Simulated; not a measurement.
# HgAl2Se4: results and run times by method

The system is a crystal of composition HgAl2Se4. A run at the r²SCAN level (14 atoms, 5×5×5 k mesh) took 39 s, on 1 thread of an Intel Xeon 6975P-C (Granite Rapids). Every run below took under a minute.

Cell: 14 atoms, space group Fd-3m, edges of 7.675 Å, angles of 60°, 22.83 Å³ per atom. Single points with forces, stress, populations and field gradients, run with an electronic-structure code. Settings: a 5×5×5 k mesh; no spin polarisation. Hardware for each run: 1 thread of an Intel Xeon 6975P-C (Granite Rapids).
- PBE (plane waves to 420 eV with PAW): 21 s; gap 0.54 eV, pressure 2.6 GPa, largest force 0.032 eV/Å
- r²SCAN (plane waves to 500 eV with PAW): 39 s; gap 0.98 eV, pressure 0.7 GPa, largest force 0.006 eV/Å

No ratio is drawn from the two times, since the runs differ in settings.

The r²SCAN run was launched with `dft run input.yaml --threads 1 --pin off --max-ram 2560MiB --backend cpu --events-out ev --progress --plain --runs-dir out`.

Each time is the wall time of a single run on a host shared with other jobs, which makes it rough. The times of the program are those of a development build of December 2026. Gaps are read on the k mesh, which can miss the band edges. The results hold for the settings shown, and need not be converged.
